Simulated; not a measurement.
# C3H6N2SSi: results and run times by method

C3H6N2SSi (SMILES S[SiH2]n1ccnc1) has 13 atoms, and is taken here as neutral and with spin multiplicity 1. A run at the CCSD(T)/def2-SVP level (136 basis functions) finished in 20 s, on 4 threads of an Arm Neoverse V2. Every run below took under a minute.

Neighbour distances include: Si–S 2.15 Å, Si–N 1.79 Å, C–N 1.32 to 1.39 Å, C–C 1.38 Å. Single points, run with an electronic-structure code. Each one ran with 4 threads of an Arm Neoverse V2.
- MP2 (def2-TZVPP, 323 functions; 15 frozen orbitals): 8.7 s; energy −913.78316 hartree, correlation energy −1.17569 hartree
- CCSD(T) (def2-SVP, 136 functions; 15 frozen orbitals): 20 s; energy −913.14734 hartree, correlation energy −1.03603 hartree

No ratio is drawn from the two times, since the runs differ in settings.

Another geometry was used too. Neighbour distances include: Si–S 2.14 Å, Si–N 1.75 Å, C–N 1.29 to 1.38 Å, C–C 1.36 Å. Single point, computed with an electronic-structure code. Settings: def2-SVP (136 functions); no search from other starts. r²SCAN-D4 took 2.0 s on 4 threads of an Arm Neoverse V2. Result: energy −914.59419 hartree.

The CCSD(T)/def2-SVP run was launched with `dft run input.yaml --threads 4 --pin off --max-ram 7830MiB --events-out events.jsonl --progress --plain --runs-dir runs`.

Each time is the wall time of a single run on a shared host, where other jobs can slow it. The times of the program are those of a development build of December 2026. Unless noted, its times include a search for a lower state from other starts. Results belong to these settings; their convergence is not shown here.
